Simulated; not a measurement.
How long does r²SCAN take for MnCo2Ga?

The system is a crystal of composition MnCo2Ga. A relaxation of cell and atoms at the r²SCAN level (4 atoms, 14×14×14 k mesh) finished in 3.1 min, on 1 thread of an Intel Xeon Platinum 8488C (Sapphire Rapids). Every run below took under five minutes.

Starting cell: 4 atoms, space group Fm-3m, edges of 4.041 Å, angles of 60°, 11.66 Å³ per atom. Relaxations of cell and atoms, run with an electronic-structure code. Further output: populations. Settings: a 14×14×14 k mesh; spin-polarised.

Method  Basis        Relaxed volume (Å³/atom)  Gap (eV)  Net moment (μB)  Wall time  Hardware
PBE     PAW, 420 eV  11.67                     none      4.11             1.7 min    1 thread, Arm Neoverse V1
r²SCAN  PAW, 500 eV  11.43                     none      4.40             3.1 min    1 thread, Intel Xeon Platinum 8488C (Sapphire Rapids)

No cost ratio is given, since the runs differ in hardware and settings.

The r²SCAN run was launched with:
    dft run input.yaml --threads 1 --pin off --max-ram 2560MiB --backend cpu --events-out ev --progress --plain --runs-dir out

Each time is the wall time of a single run on a host shared with other jobs, which makes it rough. The times of the program are those of a development build of December 2026. With spin, its times can include a search for a lower state. Some runs may not have reached the lowest state. The results hold for the settings shown, and need not be converged.
